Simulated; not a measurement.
# The cost of calculations on GaGeNH5Cl

GaGeNH5Cl (SMILES [Cl][GaH][NH][GeH3]) has 9 atoms, and is taken here as neutral and with spin multiplicity 1. A run at the r²SCAN-D4/def2-SVP level (121 basis functions) took 1.4 s, on 2 threads of an Intel Xeon 6975P-C (Granite Rapids).

Neighbour distances include: Ga–Cl 2.06 Å, Ge–N 1.83 Å, Ga–N 1.84 Å, Ge–H 1.50 Å. Single points, computed with an electronic-structure code. Hardware for each run: 2 threads of an Intel Xeon 6975P-C (Granite Rapids).

| Method | Basis | Energy (hartree) | HOMO–LUMO gap (eV) | Wall time | Notes |
| --- | --- | --- | --- | --- | --- |
| r²SCAN-D4 | def2-SVP (121 functions) | −4519.11818 | 5.10 | 1.4 s | no search from other starts |
| HF | STO-3G (55 functions) | −4463.99435 | – | 0.36 s |  |

No cost ratio is given, since the runs differ in settings.

The r²SCAN-D4/def2-SVP run was launched with `dft run input.yaml --threads 2 --pin off --max-ram 4350MiB --events-out events.jsonl --progress --plain --runs-dir runs`.

Times are wall-clock times, each measured once on a host shared with other jobs, which makes it rough. The times of the program are those of a development build of December 2026. Unless noted, its times include a search for a lower state from other starts. The results hold for the settings shown, and need not be converged.
